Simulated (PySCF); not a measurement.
# What PBE0 and B3LYP cost for C3H11NSi2

C3H11NSi2 (SMILES C=CC[SiH](N)[SiH3]) has 17 atoms, and is taken here as neutral and with spin multiplicity 1. An NMR calculation at the B3LYP/6-311+G(2d,p) level (244 basis functions) needed 37 s in PySCF, on 1 thread of an Arm Neoverse V1. Every run below took under five minutes.

Neighbour distances include: Si–Si 2.31 Å, Si–N 1.72 Å, Si–C 1.92 Å, C–C 1.32 to 1.48 Å. NMR calculation, computed with PySCF 2.14.0 (with in-house routines). Settings: pcSseg-1 (171 functions); density fitting. PBE0 took 1.8 min on 1 thread of an Intel Xeon at 2.5 GHz. Result: mean C shielding 90.3 ppm, mean H shielding 28.47 ppm, HOMO–LUMO gap 6.86 eV.

A busy host probably lengthened the run of PBE0.

Neighbour distances include: Si–Si 2.31 Å, Si–N 1.72 Å, Si–C 1.92 Å, C–C 1.32 to 1.48 Å. NMR calculation with field gradients, run with PySCF 2.14.0 (with in-house routines). Settings: 6-311+G(2d,p) (244 functions); density fitting; continuum solvent, water. B3LYP took 37 s on 1 thread of an Arm Neoverse V1. Result: mean C shielding 88.4 ppm, mean H shielding 28.68 ppm, HOMO–LUMO gap 6.36 eV.

Each time is the wall time of a single run on a shared host, where other jobs can slow it. Results belong to these settings; their convergence is not shown here.
